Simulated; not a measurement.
# The cost of calculations on C3H9CuOSi

C3H9CuOSi has 15 atoms, and is taken here with a charge of +1 and with spin multiplicity 2. A run at the CCSD(T)/def2-TZVPP level (356 basis functions) needed 2.5 min, on one NVIDIA H100 GPU and 2 threads of an AMD EPYC 7R13 (Zen 3). Every run below took under five minutes.

Neighbour distances: Cu–O 1.78 Å, Si–O 1.63 Å, Si–C 1.87 to 1.88 Å, C–H 1.09 Å. Single points, computed with an electronic-structure code. Settings: unrestricted. Each one ran with one NVIDIA H100 GPU and 2 threads of an AMD EPYC 7R13 (Zen 3).

| Method | Basis | Energy (hartree) | Correlation energy (hartree) | Wall time | Notes |
| --- | --- | --- | --- | --- | --- |
| PBE-D4 | def2-TZVPP (356 functions) | −2124.20713 | – | 17 s |  |
| r²SCAN-D4 | def2-TZVPP (356 functions) | −2124.69312 | – | 23 s |  |
| B3LYP-D4 | def2-TZVPP (356 functions) | −2124.92939 | – | 19 s |  |
| PBE0-D4 | def2-TZVPP (356 functions) | −2124.24320 | – | 22 s |  |
| ωB97M-V | def2-TZVPP (356 functions) | −2124.61809 | – | 28 s |  |
| B2PLYP | def2-TZVPP (356 functions) | −2124.25900 | – | 35 s | 18 frozen orbitals |
| MP2 | def2-QZVPP (668 functions) | −2122.94168 | −1.41005 | 54 s | 18 frozen orbitals |
| CCSD(T) | def2-TZVPP (356 functions) | −2122.85586 | −1.38363 | 2.5 min | 18 frozen orbitals |

No ratio to PBE-D4/def2-TZVPP is drawn for the higher levels, because of different settings or searches for a lower state.

The CCSD(T)/def2-TZVPP run was launched with `dft run in.yaml --threads 2 --pin off --events-out ev --progress --plain --max-ram 32768MiB --backend cuda --devices 0, --max-vram 18GiB`.

Each time is the wall time of a single run on a shared host, where other jobs can slow it. Other jobs may have used the GPU too. The times of the program are those of a development build of December 2026. Unless noted, its times include a search for a lower state from other starts. The results hold for the settings shown, and need not be converged.
